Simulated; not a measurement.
# Timings for C5H5BN2: r²SCAN, CCSD(T) and more

C5H5BN2 (SMILES Bc1ccc(C#N)[nH]1) has 13 atoms, and is taken here as neutral and with spin multiplicity 1. A run at the CCSD(T)/def2-SVP level (137 basis functions) needed 16 s, on 2 threads of an Intel Xeon 6975P-C (Granite Rapids). Every run below took under a minute.

Neighbour distances include: C–N 1.18 to 1.39 Å, C–C 1.40 to 1.42 Å, B–C 1.52 Å, N–H 1.02 Å. Single points, run with an electronic-structure code. Each run used 2 threads of an Intel Xeon 6975P-C (Granite Rapids).

| Method | Basis | Energy (hartree) | Correlation energy (hartree) | Wall time | Notes |
| --- | --- | --- | --- | --- | --- |
| MP2 | def2-TZVPP (318 functions) | −327.19237 | −1.27247 | 12 s | 8 frozen orbitals |
| CCSD(T) | def2-SVP (137 functions) | −326.69080 | −1.13257 | 16 s | 8 frozen orbitals |

No ratio is drawn from the two times, since the runs differ in settings.

Another geometry was used too. Neighbour distances include: C–N 1.15 to 1.37 Å, C–C 1.39 to 1.40 Å, B–C 1.52 Å, N–H 1.01 Å. Single point, run with an electronic-structure code. Settings: def2-SVP (137 functions); no search from other starts. r²SCAN-D4 took 1.8 s on 2 threads of an Intel Xeon 6975P-C (Granite Rapids). Result: energy −327.43005 hartree, HOMO–LUMO gap 3.61 eV.

The CCSD(T)/def2-SVP run was launched with `dft run input.yaml --threads 2 --pin off --max-ram 5220MiB --events-out events.jsonl --progress --plain --runs-dir runs`.

Times are wall-clock times, each measured once on a host shared with other jobs, which makes it rough. The program was a development build of December 2026, and later builds may differ in speed. Unless noted, its times include a search for a lower state from other starts. The results hold for the settings shown, and need not be converged.
